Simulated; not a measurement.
# What PBE and RPA@PBE cost for Pb5Se10

Pb5Se10 has 15 atoms, and is taken here as neutral and with spin multiplicity 1. A run at the RPA@PBE/def2-SVP level (450 basis functions) needed 13 s, on one NVIDIA H100 GPU and 2 threads of an AMD EPYC 7R13 (Zen 3), building on an earlier run. Every run below took under a minute.

Neighbour distances: Pb–Se 2.50 to 3.24 Å, Se–Se 2.32 to 2.82 Å. Single points, computed with an electronic-structure code. Settings: def2-SVP (450 functions); no search from other starts; core potential; started from an earlier run. Hardware for each run: one NVIDIA H100 GPU and 2 threads of an AMD EPYC 7R13 (Zen 3).

| Method | Energy (hartree) | Correlation energy (hartree) | HOMO–LUMO gap (eV) | Dipole (D) | Wall time | Notes |
| --- | --- | --- | --- | --- | --- | --- |
| PBE-D4 | −24974.21572 | – | 0.61 | 8.07 | 5.5 s | density fitting; also forces |
| r²SCAN-D4 | −24977.98253 | – | 0.76 | – | 5.0 s | density fitting |
| PBE0-D4 | −24974.76239 | – | 2.01 | – | 5.5 s | density fitting |
| MP2 | −24957.93779 | −2.91020 | – | – | 11 s | 110 frozen orbitals |
| RPA@PBE | −24958.92918 | −4.17129 | – | – | 13 s | 110 frozen orbitals |

No ratio to PBE-D4 is drawn for the higher levels, since the runs differ in settings.

The RPA@PBE run was launched with `dft run in.yaml --threads 2 --pin off --events-out ev --progress --plain --max-ram 22528MiB --backend cuda --devices 0, --max-vram 18GiB`.

Each time is the wall time of a single run on a host shared with other jobs, which makes it rough. Other jobs may have used the GPU too. The times of the program are those of a development build of December 2026. Results belong to these settings; their convergence is not shown here.
